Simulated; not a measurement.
Si2NHOF2 at 2 levels of theory: results, times and hardware

Si2NHOF2 (SMILES [O][Si]#[N+][SiH](F)F) has 7 atoms, and is taken here with a charge of +1 and with spin multiplicity 2. A run at the r²SCAN-D4/def2-SVP level (97 basis functions) took 3.6 s, on 2 threads of an Intel Xeon Platinum 8259CL (Cascade Lake). Every run below took under ten seconds.

Neighbour distances: Si–F 1.57 Å, Si–O 1.48 Å, Si–N 1.63 to 1.71 Å, Si–H 1.49 Å. Single points, run with an electronic-structure code. Settings: unrestricted. Hardware for each run: 2 threads of an Intel Xeon Platinum 8259CL (Cascade Lake).

Method     Basis                    Energy (hartree)  Wall time  Notes
r²SCAN-D4  def2-SVP (97 functions)  −908.34427        3.6 s      no search from other starts
HF         STO-3G (39 functions)    −895.21202        1.7 s

No ratio is drawn from the two times, since the runs differ in settings. ⟨S²⟩ of the unrestricted determinant reaches 1.19, against 0.75 for a pure spin state.

The r²SCAN-D4/def2-SVP run was launched with:
    dft run input.yaml --threads 2 --pin off --max-ram 4350MiB --events-out events.jsonl --progress --plain --runs-dir runs

Times are wall-clock times, each measured once on a shared host, where other jobs can slow it. The program was a development build of December 2026, and later builds may differ in speed. Unless noted, its times include a search for a lower state from other starts. The results hold for the settings shown, and need not be converged.
